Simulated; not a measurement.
# CH8GeInN: results and run times by method

CH8GeInN (SMILES [CH3][In]([NH2])[GeH3]) has 12 atoms, and is taken here as neutral and with spin multiplicity 1. A run at the CCSD(T)/def2-TZVPP level (272 basis functions) took 4.7 s, on one NVIDIA H100 GPU and 2 threads of an AMD EPYC 7R13 (Zen 3). Every run below took under ten seconds.

Neighbour distances include: In–Ge 2.59 Å, In–N 2.01 Å, In–C 2.15 Å, Ge–H 1.54 Å. Single points, computed with an electronic-structure code. Settings: core potential. Each one ran with one NVIDIA H100 GPU and 2 threads of an AMD EPYC 7R13 (Zen 3).

| Method | Basis | Energy (hartree) | Correlation energy (hartree) | HOMO–LUMO gap (eV) | Dipole (D) | Wall time | Notes |
| --- | --- | --- | --- | --- | --- | --- | --- |
| BLYP-D4 | def2-TZVPP (272 functions) | −2364.83579 | – | 3.80 | – | 2.5 s |  |
| revPBE-D4 | def2-TZVPP (272 functions) | −2364.74141 | – | 3.88 | – | 2.5 s |  |
| B97M-V | def2-TZVPP (272 functions) | −2364.46565 | – | 4.12 | – | 3.5 s |  |
| r²SCAN-D4 | def2-TZVPP (272 functions) | −2364.86715 | – | 4.28 | 1.03 | 4.0 s | also forces |
| HSE06-D4 | def2-TZVPP (272 functions) | −2364.48057 | – | 5.05 | – | 2.5 s |  |
| PBE0-D4 | def2-TZVPP (272 functions) | −2364.48792 | – | 5.82 | – | 2.6 s |  |
| r²SCAN0-D4 | def2-TZVPP (272 functions) | −2364.80381 | – | 6.11 | – | 3.3 s |  |
| B2PLYP | def2-TZVPP (272 functions) | −2364.19059 | – | – | – | 4.3 s | 15 frozen orbitals |
| MP2 | def2-QZVPP (525 functions) | −2363.08582 | −1.43945 | – | – | 5.5 s | 15 frozen orbitals |
| RPA@PBE | def2-TZVPP (272 functions) | −2363.03910 | −1.51161 | – | – | 4.8 s | 15 frozen orbitals |
| CCSD(T) | def2-TZVPP (272 functions) | −2362.62015 | −1.02237 | – | – | 4.7 s | 15 frozen orbitals |

No ratio to BLYP-D4/def2-TZVPP is drawn for the higher levels, because of different settings or a GPU on a shared host.

The CCSD(T)/def2-TZVPP run was launched with `dft run in.yaml --threads 2 --pin off --events-out ev --progress --plain --max-ram 22528MiB --backend cuda --devices 0, --max-vram 18GiB`.

Times are wall-clock times, each measured once on a host shared with other jobs, which makes it rough. Other jobs may have used the GPU too. The times of the program are those of a development build of December 2026. Unless noted, its times include a search for a lower state from other starts. Results belong to these settings; their convergence is not shown here.
